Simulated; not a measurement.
# MgAlBH4: results and run times by method

MgAlBH4 has 7 atoms, and is taken here as neutral and with spin multiplicity 1. A geometry optimisation at the PBE0-D4/def2-TZVP level (124 basis functions) finished in 40 s, on 2 threads of an Intel Xeon at 2.3 GHz. Every run below took under a minute.

Neighbour distances at the start: Mg–Al 2.78 Å, Al–B 2.08 Å, Al–H 1.61 Å, B–H 1.22 to 1.28 Å. Geometry optimisation, computed with an electronic-structure code. Settings: def2-TZVP (124 functions). PBE0-D4 took 40 s on 2 threads of an Intel Xeon at 2.3 GHz. Result: energy −469.46486 hartree, dipole 1.46 D.

Neighbour distances at the start: Mg–Al 2.75 Å, Al–B 2.10 Å, Al–H 1.60 Å, B–H 1.15 to 1.20 Å. Geometry optimisation, run with an electronic-structure code. Settings: def2-SVP (70 functions). PBE-D4 took 34 s on 2 threads of an Intel Xeon at 2.3 GHz. Result: energy −469.22711 hartree, dipole 2.22 D.

The PBE0-D4/def2-TZVP run was launched with `dft run in.yaml --threads 2 --pin off --events-out ev --progress --plain --max-ram 4352MiB`.

Times are wall-clock times, each measured once on a shared host, where other jobs can slow it. The times of the program are those of a development build of December 2026. Unless noted, its times include a search for a lower state from other starts. Results belong to these settings; their convergence is not shown here.
